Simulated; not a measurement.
# How long does r²SCAN take for AlGe2H5?

AlGe2H5 (SMILES [AlH+][GeH-][GeH3]) has 8 atoms, and is taken here as neutral and with spin multiplicity 1. A run at the r²SCAN-D4/def2-SVP level (107 basis functions) took 1.1 s, on 2 threads of an Intel Xeon 6975P-C (Granite Rapids). Every run below took under ten seconds.

Neighbour distances: Ge–Ge 2.52 Å, Al–Ge 2.38 Å, Ge–H 1.53 to 1.66 Å, Al–H 1.61 Å. Single points, computed with an electronic-structure code. Each run used 2 threads of an Intel Xeon 6975P-C (Granite Rapids).
- r²SCAN-D4 (def2-SVP, 107 functions; no search from other starts): 1.1 s; energy −4398.75735 hartree, HOMO–LUMO gap 3.53 eV
- HF (STO-3G, 50 functions): 0.20 s; energy −4345.36100 hartree

No ratio is drawn from the two times, since the runs differ in settings.

The r²SCAN-D4/def2-SVP run was launched with `dft run input.yaml --threads 2 --pin off --max-ram 4350MiB --events-out events.jsonl --progress --plain --runs-dir runs`.

Times are wall-clock times, each measured once on a shared host, where other jobs can slow it. The times of the program are those of a development build of December 2026. Unless noted, its times include a search for a lower state from other starts. Results belong to these settings; their convergence is not shown here.
